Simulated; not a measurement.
# Timings for Hg3H12Te3: PBE, PBE0 and more

Hg3H12Te3 has 18 atoms, and is taken here with a charge of −1 and with spin multiplicity 2. A run at the PBE0-D4/def2-SVP level (234 basis functions) needed 24 s, on 4 threads of an Arm Neoverse V2. Every run below took under a minute.

Neighbour distances: Hg–H 1.66 Å, Te–H 1.66 Å. No bond of normal length joins its 6 pieces, which come within 3.66 Å. Single points, computed with an electronic-structure code. Settings: def2-SVP (234 functions); unrestricted; no search from other starts; core potential. Each run used 4 threads of an Arm Neoverse V2.

| Method | Energy (hartree) | Wall time | Notes |
| --- | --- | --- | --- |
| PBE-D4 | −1271.64064 | 11 s | started from an earlier run |
| HF | −1265.26682 | 25 s | started from an earlier run |
| PBE0-D4 | −1271.57803 | 24 s |  |

No ratio to PBE-D4 is drawn for PBE0-D4, since the runs differ in settings. The highest filled level lies above zero in at least one run, where the extra charge is then held only by the finite basis.

The PBE0-D4 run was launched with `dft run in.yaml --threads 4 --pin off --events-out ev --progress --plain --max-ram 4787MiB`.

Each time is the wall time of a single run on a shared host, where other jobs can slow it. The program was a development build of December 2026, and later builds may differ in speed. The results hold for the settings shown, and need not be converged.
